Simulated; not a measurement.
# Co3CdP: results and run times by method

The system is a crystal of composition Co3CdP. A relaxation of cell and atoms at the r²SCAN level (5 atoms, 8×8×8 k mesh) needed 2.7 min, on 1 thread of an Arm Neoverse V2. Every run below took under five minutes.

Starting cell: 5 atoms, space group Pm-3m, edges of 4.148 Å, angles of 90°, 14.27 Å³ per atom. Relaxation of cell and atoms, run with an electronic-structure code. Further output: populations. Settings: plane waves to 500 eV with PAW; an 8×8×8 k mesh; spin-polarised. r²SCAN took 2.7 min on 1 thread of an Arm Neoverse V2. Result: relaxed volume 14.32 Å³/atom, no gap, net moment 3.46 μB.

Starting cell: 5 atoms, space group Pm-3m, edges of 3.935 Å, angles of 90°, 12.18 Å³ per atom. Relaxation of cell and atoms, run with an electronic-structure code. Settings: plane waves to 420 eV with PAW; a 6×6×6 k mesh; no spin polarisation. PBEsol took 30 s on 1 thread of an Arm Neoverse V1. Result: relaxed volume 13.55 Å³/atom, no gap.

The r²SCAN run was launched with `dft run input.yaml --threads 1 --pin off --max-ram 2560MiB --backend cpu --events-out ev --progress --plain --runs-dir out`.

Times are wall-clock times, each measured once on a shared host, where other jobs can slow it. The program was a development build of December 2026, and later builds may differ in speed. With spin, its times can include a search for a lower state. Some runs may not have reached the lowest state. The results hold for the settings shown, and need not be converged.
